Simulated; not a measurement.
# Zr2H4O6 at 3 levels of theory: results, times and hardware

Zr2H4O6 has 12 atoms, and is taken here as neutral and with spin multiplicity 3, which need not be its ground state. A run at the PBE0-D4/def2-TZVP level (290 basis functions) took 79 s, on 4 threads of an Arm Neoverse V1.

Neighbour distances include: Zr–Zr 3.26 Å, Zr–O 1.76 to 2.57 Å, O–O 1.51 Å, Zr–H 1.90 Å. Single points, run with an electronic-structure code. Settings: def2-TZVP (290 functions); unrestricted; no search from other starts; core potential. Hardware for each run: 4 threads of an Arm Neoverse V1.
- PBE-D4 (started from an earlier run): 27 s; energy −547.82027 hartree
- r²SCAN-D4 (started from an earlier run): 62 s; energy −548.07089 hartree
- PBE0-D4: 79 s; energy −547.71195 hartree

No ratio to PBE-D4 is drawn for r²SCAN-D4 or PBE0-D4, because of different settings or a start from an earlier run.

The PBE0-D4 run was launched with `dft run in.yaml --threads 4 --pin off --events-out ev --progress --plain --max-ram 4787MiB`.

Each time is the wall time of a single run on a host shared with other jobs, which makes it rough. The program was a development build of December 2026, and later builds may differ in speed. Results belong to these settings; their convergence is not shown here.
